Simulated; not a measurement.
# C5H9N at 3 levels of theory: results, times and hardware

C5H9N (SMILES CC1CC=C1N) has 15 atoms, and is taken here as neutral and with spin multiplicity 1. A run at the CCSD(T)/def2-SVP level (129 basis functions) needed 49 s, on 2 threads of an Intel Xeon at 2.5 GHz (Skylake/Cascade Lake).

Neighbour distances: C–N 1.37 Å, C–C 1.36 to 1.57 Å, N–H 1.01 to 1.02 Å, C–H 1.09 to 1.11 Å. Single points, run with an electronic-structure code. Each run used 2 threads of an Intel Xeon at 2.5 GHz (Skylake/Cascade Lake).

| Method | Basis | Energy (hartree) | Correlation energy (hartree) | Wall time | Notes |
| --- | --- | --- | --- | --- | --- |
| MP2 | def2-TZVPP (312 functions) | −250.11448 | −1.04571 | 31 s | 6 frozen orbitals |
| CCSD(T) | def2-SVP (129 functions) | −249.74135 | −0.94732 | 49 s | 6 frozen orbitals |

No ratio is drawn from the two times, since the runs differ in settings.

Another geometry was used too. Neighbour distances: C–N 1.38 Å, C–C 1.34 to 1.55 Å, N–H 1.01 Å, C–H 1.07 to 1.09 Å. Single point, run with an electronic-structure code. Settings: def2-SVP (129 functions); no search from other starts. r²SCAN-D4 took 5.4 s on 2 threads of an Intel Xeon at 2.5 GHz (Skylake/Cascade Lake). Result: energy −250.31668 hartree, HOMO–LUMO gap 5.48 eV.

The CCSD(T)/def2-SVP run was launched with `dft run input.yaml --threads 2 --pin off --max-ram 5220MiB --events-out events.jsonl --progress --plain --runs-dir runs`.

Each time is the wall time of a single run on a host shared with other jobs, which makes it rough. The times of the program are those of a development build of December 2026. Unless noted, its times include a search for a lower state from other starts. Results belong to these settings; their convergence is not shown here.
